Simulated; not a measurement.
TiN2: results and run times by method

TiN2 has 3 atoms, and is taken here as neutral and with spin multiplicity 5, which need not be its ground state. A run at the SC-NEVPT2(12,11)/def2-SVP level (59 basis functions) took 76 s, on 1 thread of an Arm Neoverse V2. Every run below took under five minutes.

Neighbour distances: Ti–N 1.99 Å, N–N 1.12 Å. Single points, run with an electronic-structure code.

Method            Basis                       Energy (hartree)  Correlation energy (hartree)  Wall time  Hardware                                            Notes
PBE               def2-SVP (59 functions)     −958.36267        –                             12 s       1 thread, Arm Neoverse V2                           unrestricted
r²SCAN            def2-SVP (59 functions)     −958.62005        –                             6.5 s      1 thread, Arm Neoverse V2                           unrestricted
HF                def2-SVP (59 functions)     −957.10981        –                             5.5 s      1 thread, Arm Neoverse V2                           unrestricted
B3LYP             def2-SVP (59 functions)     −958.71261        –                             4.1 s      1 thread, Arm Neoverse V2                           unrestricted
PBE0              def2-SVP (59 functions)     −958.37591        –                             4.3 s      1 thread, Arm Neoverse V2                           unrestricted
ωB97M-V           def2-SVP (59 functions)     −958.60259        –                             29 s       1 thread, Arm Neoverse V2                           unrestricted
B2PLYP            def2-SVP (59 functions)     −958.33509        –                             13 s       1 thread, Arm Neoverse V2                           11 frozen orbitals; unrestricted
MP2               def2-SVP (59 functions)     −957.43306        −0.33364                      18 s       1 thread, Arm Neoverse V2                           11 frozen orbitals; restricted open-shell; density fitting
RPA@PBE           def2-SVP (59 functions)     −957.64661        −0.59763                      20 s       1 thread, Arm Neoverse V2                           11 frozen orbitals; unrestricted
RPA@PBE           def2-TZVPP (126 functions)  −958.02945        −0.74498                      28 s       1 × NVIDIA H100 + 2 threads, AMD EPYC 7R13 (Zen 3)  11 frozen orbitals; unrestricted
SC-NEVPT2(12,11)  def2-SVP (59 functions)     −957.41856        –                             76 s       1 thread, Arm Neoverse V2                           frozen core; restricted open-shell
CCSD(T)           STO-3G (28 functions)       −947.22354        −0.14852                      17 s       1 thread, Arm Neoverse V2                           11 frozen orbitals; unrestricted

No ratio to PBE/def2-SVP is drawn for the higher levels, because of different hardware or settings or searches for a lower state. The T1 diagnostic reaches 0.050, so coupled cluster is less dependable here than usual.

The SC-NEVPT2(12,11)/def2-SVP run was launched with:
    dft run in.yaml --threads 1 --pin off --events-out ev --progress --plain --max-ram 2393MiB

Each time is the wall time of a single run on a host shared with other jobs, which makes it rough. Other jobs may have used the GPU too. The times of the program are those of a development build of December 2026. Unless noted, its times include a search for a lower state from other starts. Results belong to these settings; their convergence is not shown here.
